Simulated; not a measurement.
# Timings for Si2H7S: PBE, CCSD(T) and more

Si2H7S has 10 atoms, and is taken here with a charge of +1 and with spin multiplicity 1. A run at the CCSD(T)/def2-TZVPP level (224 basis functions) finished in 68 s, on 2 threads of an Arm Neoverse V2. Every run below took under five minutes.

Neighbour distances: Si–S 2.30 to 2.39 Å, S–H 1.36 Å, Si–H 1.47 to 1.53 Å. Single points, run with an electronic-structure code. Settings: def2-TZVPP (224 functions). Each run used 2 threads of an Arm Neoverse V2.

| Method | Energy (hartree) | Correlation energy (hartree) | HOMO–LUMO gap (eV) | Wall time | Notes |
| --- | --- | --- | --- | --- | --- |
| PBE-D4 | −980.57681 | – | – | 2.6 s |  |
| r²SCAN-D4 | −980.96446 | – | – | 5.0 s |  |
| B3LYP-D4 | −981.13118 | – | – | 3.3 s |  |
| PBE0-D4 | −980.66642 | – | 4.39 | 3.8 s |  |
| ωB97M-V | −980.96082 | – | – | 12 s |  |
| CCSD(T) | −979.67427 | −0.52251 | – | 68 s | 15 frozen orbitals |

On like hardware and at like settings, r²SCAN-D4 took about 2.0 times as long as PBE-D4, ωB97M-V about 4.5 times and CCSD(T) about 26 times.

The CCSD(T) run was launched with `dft run in.yaml --threads 2 --pin off --events-out ev --progress --plain --max-ram 4352MiB`.

Times are wall-clock times, each measured once on a host shared with other jobs, which makes it rough. The program was a development build of December 2026, and later builds may differ in speed. Unless noted, its times include a search for a lower state from other starts. The results hold for the settings shown, and need not be converged.
